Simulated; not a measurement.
# What PBEsol and HSE06 cost for Na13Li3F16

The system is a periodic cell of composition Na13Li3F16. A run at the HSE06 level (64 atoms, 1×1×1 k mesh) needed 13 s, on one NVIDIA GB300 GPU and 8 threads of an Arm Neoverse V2. Every run below took under a minute.

Cell: 64 atoms, space group P1, edges of 9.085 Å, angles of 90°, 11.72 Å³ per atom. Single point with forces, populations and analysis of states, computed with an electronic-structure code. Settings: plane waves to 420 eV with PAW; a 1×1×1 k mesh; no spin polarisation. HSE06 took 13 s on one NVIDIA GB300 GPU and 8 threads of an Arm Neoverse V2. Result: gap 8.72 eV, largest force 0.054 eV/Å.

Starting cell: 64 atoms, space group P1, edges of 9.023 Å, angles of 90°, 11.48 Å³ per atom. Relaxation of the atoms and part of the cell, computed with an electronic-structure code. Further output: populations. Settings: plane waves to 420 eV with PAW; a 1×1×1 shifted k mesh; no spin polarisation; symmetry off. PBEsol took 12 s on one NVIDIA GB300 GPU and 8 threads of an Arm Neoverse V2. Result: relaxed volume 11.72 Å³/atom, gap 6.97 eV.

The HSE06 run was launched with `dft run in.yaml --threads 8 --pin off --max-ram 76000MiB --runs-dir r --events-out ev --progress --plain --backend cuda --devices 0,`.

Each time is the wall time of a single run on a shared host, where other jobs can slow it. Other jobs may have used the GPU too. The times of the program are those of a development build of December 2026. Gaps are read on the k mesh, which can miss the band edges. The results hold for the settings shown, and need not be converged.
